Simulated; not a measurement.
# What r²SCAN and RPA@HSE06 cost for C3H7FO

C3H7FO has 12 atoms, and is taken here with a charge of +1 and with spin multiplicity 2. A run at the RPA@HSE06/pcseg-2 level (248 basis functions) took 16 s, on 4 threads of an Arm Neoverse V2. Every run below took under a minute.

Neighbour distances include: C–F 1.34 Å, C–O 1.34 Å, C–C 1.48 to 1.64 Å, O–H 0.97 Å. Single points, computed with an electronic-structure code. Settings: unrestricted. Each one ran with 2 threads of an Intel Xeon at 2.5 GHz (Skylake/Cascade Lake).

| Method | Basis | Energy (hartree) | Wall time | Notes |
| --- | --- | --- | --- | --- |
| r²SCAN-D4 | def2-SVP (105 functions) | −292.85603 | 5.1 s | no search from other starts |
| HF | STO-3G (32 functions) | −287.88274 | 0.70 s |  |

No ratio is drawn from the two times, since the runs differ in settings.

Another geometry was used too. Neighbour distances include: C–F 1.40 Å, C–O 1.40 Å, C–C 1.50 to 1.51 Å, O–H 0.96 Å. Single point, run with an electronic-structure code. Settings: pcseg-2 (248 functions); unrestricted. RPA@HSE06 (5 frozen orbitals) took 16 s on 4 threads of an Arm Neoverse V2. Result: energy −293.14104 hartree, correlation energy −1.47035 hartree.

The RPA@HSE06/pcseg-2 run was launched with `dft run in.yaml --threads 4 --pin off --events-out ev --progress --plain --max-ram 10444MiB`.

Times are wall-clock times, each measured once on a host shared with other jobs, which makes it rough. The program was a development build of December 2026, and later builds may differ in speed. Unless noted, its times include a search for a lower state from other starts. The results hold for the settings shown, and need not be converged.
